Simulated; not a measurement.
What HF and r²SCAN cost for SiHSeOCl

SiHSeOCl (SMILES Cl.[O+]1=[Si-][Se]1) has 5 atoms, and is taken here as neutral and with spin multiplicity 1. A run at the r²SCAN-D4/def2-SVP level (87 basis functions) took 1.6 s, on 2 threads of an Arm Neoverse V1. Every run below took under ten seconds.

Neighbour distances: Si–Se 2.31 Å, Se–O 2.03 Å, Si–O 1.60 Å, Cl–H 1.31 Å. No bond of normal length joins HCl and SiSeO, which come within 1.62 Å. Single points, computed with an electronic-structure code. Each one ran with 2 threads of an Arm Neoverse V1.

Method     Basis                    Energy (hartree)  Wall time  Notes
r²SCAN-D4  def2-SVP (87 functions)  −3226.36954       1.6 s      no search from other starts
HF         STO-3G (42 functions)    −3188.11444       0.20 s

No cost ratio is given, since the runs differ in settings.

The r²SCAN-D4/def2-SVP run was launched with:
    dft run input.yaml --threads 2 --pin off --max-ram 4350MiB --events-out events.jsonl --progress --plain --runs-dir runs

Times are wall-clock times, each measured once on a host shared with other jobs, which makes it rough. The program was a development build of December 2026, and later builds may differ in speed. Unless noted, its times include a search for a lower state from other starts. Results belong to these settings; their convergence is not shown here.
